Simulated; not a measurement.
# AlH4SO2F at 2 levels of theory: results, times and hardware

AlH4SO2F has 9 atoms, and is taken here as neutral and with spin multiplicity 1. A geometry optimisation at the CAM-B3LYP-D4/6-31G* level (91 basis functions) finished in 46 s, on 4 threads of an Arm Neoverse V1.

Neighbour distances at the start: Al–F 1.67 Å, Al–O 1.69 Å, S–H 1.35 to 1.38 Å, O–H 0.96 Å. No bond of normal length joins AlH2O2F and H2S, which come within 2.12 Å. Geometry optimisation, computed with an electronic-structure code. Settings: 6-31G* (91 functions). CAM-B3LYP-D4 took 46 s on 4 threads of an Arm Neoverse V1. Result: energy −893.40988 hartree, dipole 2.46 D.

Neighbour distances at the start: Al–F 1.69 Å, Al–O 1.71 Å, S–H 1.36 to 1.39 Å, O–H 0.97 Å. No bond of normal length joins AlH2O2F and H2S, which come within 2.12 Å. Geometry optimisation, run with an electronic-structure code. Settings: def2-SVP (98 functions). PBE-D4 took 38 s on 2 threads of an Arm Neoverse V2. Result: energy −892.55333 hartree, dipole 1.70 D.

The CAM-B3LYP-D4/6-31G* run was launched with `dft run input.yaml --threads 4 --pin off --max-ram 5120MiB --backend cpu --events-out ev --progress --plain --runs-dir out`.

Times are wall-clock times, each measured once on a host shared with other jobs, which makes it rough. The times of the program are those of a development build of December 2026. Unless noted, its times include a search for a lower state from other starts. The results hold for the settings shown, and need not be converged.
